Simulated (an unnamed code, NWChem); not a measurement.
What PBE and CCSD(T) cost for MnF2

MnF2 has 3 atoms, and is taken here as neutral and with spin multiplicity 6, which need not be its ground state. A run at the CCSD(T)/def2-TZVPP level (126 basis functions) took 12 s in the unnamed code, on 4 threads of an Arm Neoverse V1, building on an earlier run.

Neighbour distances: Mn–F 1.79 Å. Single points, run with the unnamed code. Settings: unrestricted; no search from other starts. Each one ran with 4 threads of an Arm Neoverse V1.

Method      Basis                       Energy (hartree)  Correlation energy (hartree)  Wall time  Notes
LDA         def2-TZVP (107 functions)   −1347.26250       –                             0.60 s     started from an earlier run
PBE-D4      def2-TZVP (107 functions)   −1350.46931       –                             1.1 s      started from an earlier run
r²SCAN-D4   def2-TZVP (107 functions)   −1350.79739       –                             2.5 s      started from an earlier run
HF          def2-TZVP (107 functions)   −1348.91950       –                             0.55 s     started from an earlier run
B3LYP-D4    6-31G (45 functions)        −1350.65369       –                             0.70 s
LC-ωPBE     def2-TZVP (107 functions)   −1350.59609       –                             1.2 s      started from an earlier run
r²SCANh-D4  def2-TZVP (107 functions)   −1350.77455       –                             2.5 s      started from an earlier run
PBE-QIDH    def2-TZVP (107 functions)   −1350.31405       –                             1.6 s      7 frozen orbitals; started from an earlier run
MP2         def2-TZVP (107 functions)   −1349.79371       −0.87420                      0.80 s     7 frozen orbitals; started from an earlier run
RPA@PBE     def2-TZVP (107 functions)   −1350.14251       −1.32461                      1.6 s      7 frozen orbitals; started from an earlier run
CCSD(T)     def2-TZVPP (126 functions)  −1349.91823       −0.99496                      12 s       7 frozen orbitals; started from an earlier run

No ratio to PBE-D4/def2-TZVP is drawn for the higher levels, because of different settings or a start from an earlier run.

Another geometry was used too. Neighbour distances: Mn–F 1.71 Å. Single points with forces, computed with NWChem 7.3.0. Settings: unrestricted.

Method  Basis                  Energy (hartree)  Dipole (D)
PBE     3-21G (45 functions)   −1343.60216       0.06
TPSS    STO-3G (28 functions)  −1335.56439       0.01
HF      3-21G (45 functions)   −1342.11615       0.12
B3LYP   6-31G* (62 functions)  −1350.66166       0.08

No ratio to PBE/3-21G is drawn for TPSS/STO-3G or B3LYP/6-31G*, since the runs differ in hardware or settings.

The CCSD(T)/def2-TZVPP run was launched with:
    dft run in.yaml --threads 4 --pin off --events-out ev --progress --plain --max-ram 3916MiB

Times are wall-clock times, each measured once on a host shared with other jobs, which makes it rough. The unnamed code was a development build of December 2026, and later builds may differ in speed. Results belong to these settings; their convergence is not shown here.
